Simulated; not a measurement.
# How long does r²SCAN take for C4H2?

C4H2 has 6 atoms, and is taken here with a charge of −1 and with spin multiplicity 2. A run at the r²SCAN-D4/def2-SVPD level (96 basis functions) needed 2.3 s, on 2 threads of an Arm Neoverse V2. Every run below took under ten seconds.

Neighbour distances: C–C 1.21 to 1.41 Å, C–H 1.06 to 1.13 Å. Single points, run with an electronic-structure code. Settings: unrestricted. Each run used 2 threads of an Arm Neoverse V2.

| Method | Basis | Energy (hartree) | Wall time | Notes |
| --- | --- | --- | --- | --- |
| r²SCAN-D4 | def2-SVPD (96 functions) | −153.23818 | 2.3 s | no search from other starts |
| HF | STO-3G (22 functions) | −150.38605 | 0.12 s |  |

No ratio is drawn from the two times, since the runs differ in settings. ⟨S²⟩ of the unrestricted determinant reaches 0.98, against 0.75 for a pure spin state.

The r²SCAN-D4/def2-SVPD run was launched with `dft run input.yaml --threads 2 --pin off --max-ram 4350MiB --events-out events.jsonl --progress --plain --runs-dir runs`.

Each time is the wall time of a single run on a host shared with other jobs, which makes it rough. The program was a development build of December 2026, and later builds may differ in speed. Unless noted, its times include a search for a lower state from other starts. Results belong to these settings; their convergence is not shown here.
